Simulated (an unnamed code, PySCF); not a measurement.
# C2H4N at 3 levels of theory: results, times and hardware

C2H4N (SMILES C1C[N-]1) has 7 atoms, and is taken here with a charge of −1 and with spin multiplicity 1. A run at the ωB97X-D3(BJ)/ma-def2-TZVP level (129 basis functions) finished in PySCF, on 1 thread of an Arm Neoverse V1.

Neighbour distances: C–N 1.41 Å, C–C 1.47 Å, C–H 1.12 Å. Single points, run with the unnamed code. Each run used 1 thread of an AMD EPYC (Zen 3).
- r²SCAN-D4 (def2-SVPD, 92 functions; no search from other starts): 3.0 s; energy −133.10981 hartree, HOMO–LUMO gap 3.15 eV
- HF (STO-3G, 19 functions): 0.22 s; energy −130.59928 hartree

No cost ratio is given, since the runs differ in settings. The highest filled level lies above zero in at least one run, where the extra charge is then held only by the finite basis.

Another geometry was used too. Neighbour distances: C–N 1.42 Å, C–C 1.48 Å, C–H 1.12 Å. Single point, run with PySCF 2.14.0 (with in-house routines). Settings: ma-def2-TZVP (129 functions); density fitting; ωB97X-D3(BJ) on 1 thread of an Arm Neoverse V1. Result: energy −133.39400 hartree, HOMO–LUMO gap 6.00 eV.

The r²SCAN-D4/def2-SVPD run was launched with `dft run input.yaml --threads 1 --pin off --max-ram 2610MiB --events-out events.jsonl --progress --plain --runs-dir runs`.

Times are wall-clock times, each measured once on a shared host, where other jobs can slow it. The times of the unnamed code are those of a development build of December 2026. Unless noted, its times include a search for a lower state from other starts. Results belong to these settings; their convergence is not shown here.
